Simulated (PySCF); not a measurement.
The cost of calculations on C7H10NO

C7H10NO has 19 atoms, and is taken here with a charge of −1 and with spin multiplicity 1. A run at the ωB97X-D3(BJ)/ma-def2-SVP level (212 basis functions) needed 29 s in PySCF, on 1 thread of an Intel Xeon Platinum 8375C (Ice Lake). Every run below took under a minute.

Neighbour distances: C–O 1.21 Å, C–N 1.29 to 1.34 Å, C–C 1.41 to 1.55 Å, C–H 1.09 to 1.11 Å. Single points, run with PySCF 2.14.0 (with in-house routines). Settings: density fitting.

Method        Basis                        Energy (hartree)  HOMO–LUMO gap (eV)  Wall time  Hardware
BHandHLYP     def2-SVP (176 functions)     −402.16436        6.66                11 s       1 thread, Intel Xeon 6975P-C (Granite Rapids)
ωB97X-D3(BJ)  ma-def2-SVP (212 functions)  −402.61733        6.81                29 s       1 thread, Intel Xeon Platinum 8375C (Ice Lake)

No ratio is drawn from the two times, since the runs differ in hardware and settings.

Each time is the wall time of a single run on a shared host, where other jobs can slow it. The results hold for the settings shown, and need not be converged.
